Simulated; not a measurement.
# How long does CCSD(T) take for C4H12N2?

C4H12N2 (SMILES CCC(C)(N)N) has 18 atoms, and is taken here as neutral and with spin multiplicity 1. A run at the CCSD(T)/def2-SVP level (144 basis functions) took 2.0 min, on 2 threads of an AMD EPYC (Zen 3). Every run below took under five minutes.

Neighbour distances: C–N 1.48 Å, C–C 1.53 to 1.55 Å, N–H 1.02 Å, C–H 1.09 to 1.10 Å. Single points, run with an electronic-structure code. Each run used 2 threads of an AMD EPYC (Zen 3).

| Method | Basis | Energy (hartree) | Correlation energy (hartree) | HOMO–LUMO gap (eV) | Dipole (D) | Wall time | Notes |
| --- | --- | --- | --- | --- | --- | --- | --- |
| PBE0 | def2-SVPD (216 functions) | −268.66391 | – | 7.08 | 1.51 | 29 s | also forces |
| MP2 | def2-TZVPP (354 functions) | −268.60269 | −1.14299 | – | – | 44 s | 6 frozen orbitals |
| CCSD(T) | def2-SVP (144 functions) | −268.19139 | −1.03136 | – | – | 2.0 min | 6 frozen orbitals |

No ratio to PBE0/def2-SVPD is drawn for MP2/def2-TZVPP or CCSD(T)/def2-SVP, since the runs differ in settings.

Another geometry was used too. Neighbour distances: C–N 1.46 Å, C–C 1.52 to 1.54 Å, N–H 1.01 Å, C–H 1.08 to 1.09 Å. Single point, run with an electronic-structure code. Settings: def2-SVP (144 functions); no search from other starts. r²SCAN-D4 took 6.9 s on 2 threads of an AMD EPYC (Zen 3). Result: energy −268.79389 hartree.

The CCSD(T)/def2-SVP run was launched with `dft run input.yaml --threads 2 --pin off --max-ram 4350MiB --events-out events.jsonl --progress --plain --runs-dir runs`.

Times are wall-clock times, each measured once on a shared host, where other jobs can slow it. The program was a development build of December 2026, and later builds may differ in speed. Unless noted, its times include a search for a lower state from other starts. Results belong to these settings; their convergence is not shown here.
